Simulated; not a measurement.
# AgGa31N32: results and run times by method

The system is a supercell of composition AgGa31N32 with a charge of +1 per cell. A run at the HSE06 level (64 atoms, 1×1×1 shifted k mesh) took 44 s, on one NVIDIA GB300 GPU and 8 threads of an Arm Neoverse V2.

Cell: 64 atoms, edges of 8.996 Å, angles of 90°, 11.38 Å³ per atom. Single points with forces, populations and analysis of states, computed with an electronic-structure code. Settings: a 1×1×1 shifted k mesh; spin-polarised; symmetry off. Each run used one NVIDIA GB300 GPU and 8 threads of an Arm Neoverse V2.
- r²SCAN (plane waves to 500 eV with PAW): 7.8 s; gap 0.59 eV, largest force 0.294 eV/Å, net moment 3.00 μB
- HSE06 (plane waves to 420 eV with PAW): 44 s; gap 1.42 eV, largest force 0.261 eV/Å, net moment 3.00 μB

No ratio is drawn from the two times, since the runs differ in settings.

The HSE06 run was launched with `dft run in.yaml --threads 8 --pin off --max-ram 118750MiB --runs-dir r --events-out ev --progress --plain --backend cuda --devices 0,`.

Each time is the wall time of a single run on a shared host, where other jobs can slow it. Other jobs may have used the GPU too. The times of the program are those of a development build of December 2026. With spin, its times can include a search for a lower state. Gaps lie between the cell's highest filled and lowest empty level on the k mesh. The 1×1×1 mesh is coarse, and a denser one would cost more. The results hold for the settings shown, and need not be converged.
